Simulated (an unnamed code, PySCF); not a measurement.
# C4H9N2PSi at 4 levels of theory: results, times and hardware

C4H9N2PSi (SMILES C[SiH](C)n1cpcn1) has 17 atoms, and is taken here as neutral and with spin multiplicity 1. A run at the CCSD(T)/def2-SVP level (165 basis functions) needed 51 s in the unnamed code, on 4 threads of an Arm Neoverse V1.

Neighbour distances include: C–P 1.74 to 1.78 Å, Si–N 1.81 Å, Si–C 1.86 Å, N–N 1.35 Å. Single points, computed with the unnamed code. Each one ran with 4 threads of an Arm Neoverse V1.
- MP2 (def2-TZVPP, 396 functions; 16 frozen orbitals): 17 s; energy −896.76434 hartree, correlation energy −1.34986 hartree
- CCSD(T) (def2-SVP, 165 functions; 16 frozen orbitals): 51 s; energy −896.09844 hartree, correlation energy −1.20647 hartree

No ratio is drawn from the two times, since the runs differ in settings.

Another geometry was used too. Neighbour distances include: Si–N 1.78 Å, C–P 1.72 to 1.76 Å, Si–C 1.89 Å, N–N 1.33 Å. NMR calculation with field gradients, computed with PySCF 2.14.0 (with in-house routines). Settings: pcSseg-1 (195 functions); density fitting; PBE0. Result: mean C shielding 102.1 ppm, mean H shielding 28.74 ppm, HOMO–LUMO gap 6.40 eV.

Another geometry was used too. Neighbour distances include: C–P 1.72 to 1.76 Å, Si–N 1.78 Å, Si–C 1.90 Å, N–N 1.33 Å. Single point, computed with the unnamed code. Settings: def2-SVP (165 functions); no search from other starts. r²SCAN-D4 took 2.6 s on 4 threads of an Arm Neoverse V1. Result: energy −897.61390 hartree.

The CCSD(T)/def2-SVP run was launched with `dft run input.yaml --threads 4 --pin off --max-ram 7830MiB --events-out events.jsonl --progress --plain --runs-dir runs`.

Each time is the wall time of a single run on a host shared with other jobs, which makes it rough. The unnamed code was a development build of December 2026, and later builds may differ in speed. Unless noted, its times include a search for a lower state from other starts. The results hold for the settings shown, and need not be converged.
